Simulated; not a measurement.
BNH6O2: results and run times by method

BNH6O2 has 10 atoms, and is taken here as neutral and with spin multiplicity 1. A run at the CCSD(T)/def2-TZVPP level (208 basis functions) took 57 s, on 4 threads of an Arm Neoverse V1.

Neighbour distances include: B–O 1.43 Å, B–N 1.71 Å, O–H 0.96 Å, N–H 1.01 to 1.02 Å. The geometry need not be a minimum. Single points, computed with an electronic-structure code. Hardware for each run: 4 threads of an Arm Neoverse V1.

Method     Basis                       Energy (hartree)  Correlation energy (hartree)  HOMO–LUMO gap (eV)  Wall time  Notes
BLYP-D4    def2-TZVPP (208 functions)  −233.81493        –                             –                   2.1 s
PBE-D4     def2-TZVPP (208 functions)  −233.59825        –                             –                   1.6 s
B97M-V     def2-TZVPP (208 functions)  −233.82133        –                             –                   6.0 s
r²SCAN-D4  def2-TZVPP (208 functions)  −233.74690        –                             –                   3.5 s
HF         STO-3G (26 functions)       −229.34931        –                             –                   0.10 s
B3LYP-D4   def2-TZVPP (208 functions)  −233.88810        –                             –                   1.6 s
PBE0-D4    def2-TZVPP (208 functions)  −233.61058        –                             7.49                1.6 s
ωB97M-V    def2-TZVPP (208 functions)  −233.78168        –                             –                   4.7 s
PBE-QIDH   def2-TZVPP (208 functions)  −233.58051        –                             –                   2.9 s      4 frozen orbitals
MP2        def2-QZVPP (408 functions)  −233.46501        −0.89496                      –                   12 s       4 frozen orbitals
RPA@PBE    def2-TZVPP (208 functions)  −233.82596        −1.30999                      –                   3.8 s      4 frozen orbitals
CCSD(T)    def2-TZVPP (208 functions)  −233.44311        −0.88440                      –                   57 s       4 frozen orbitals

With matching settings and hardware, PBE-QIDH/def2-TZVPP took about 1.8 times as long as PBE-D4/def2-TZVPP, RPA@PBE/def2-TZVPP about 2.3 times and CCSD(T)/def2-TZVPP about 35 times. No ratio to PBE-D4/def2-TZVPP is drawn for MP2/def2-QZVPP, since the runs differ in settings.

The CCSD(T)/def2-TZVPP run was launched with:
    dft run in.yaml --threads 4 --pin off --events-out ev --progress --plain --max-ram 9574MiB

Times are wall-clock times, each measured once on a shared host, where other jobs can slow it. The times of the program are those of a development build of December 2026. Unless noted, its times include a search for a lower state from other starts. The results hold for the settings shown, and need not be converged.
